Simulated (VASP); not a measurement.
# Timings for CuAl31HO48: PBE and r²SCAN

The system is a supercell of composition CuAl31HO48. A run at the r²SCAN level (81 atoms, 1×1×1 k mesh) took 11 min in VASP, on one NVIDIA H100 GPU and 1 MPI rank on an AMD EPYC 7R13 (Zen 3).

Cell: 81 atoms, edges of 10.361 Å, angles of 55.3°, 8.65 Å³ per atom. Single points with forces, stress and populations, computed with VASP 6.6.1. Settings: a 1×1×1 k mesh; spin-polarised; total moment held. Each run used one NVIDIA H100 GPU and 1 MPI rank on an AMD EPYC 7R13 (Zen 3).
- PBE (plane waves to 520 eV with PAW (Al, Cu, H, O)): 3.0 min; pressure 2.3 GPa, largest force 0.092 eV/Å, net moment 1.00 μB
- r²SCAN (plane waves to 580 eV with PAW (Al, Cu, H, O); also fields on a grid): 11 min; pressure −5.7 GPa, largest force 0.300 eV/Å, net moment 1.00 μB

No ratio is drawn from the two times, since the runs differ in settings. The time of r²SCAN includes a first step with PBE, which took 4.6 min. A busy host probably lengthened the run of PBE.

Each step of the r²SCAN run was launched with `mpirun -np 1 vasp_gam > vasp.out`.

Times are wall-clock times, each measured once on a host shared with other jobs, which makes it rough. Other jobs may have used the GPU too. The 1×1×1 mesh is coarse, and a denser one would cost more. Results belong to these settings; their convergence is not shown here.
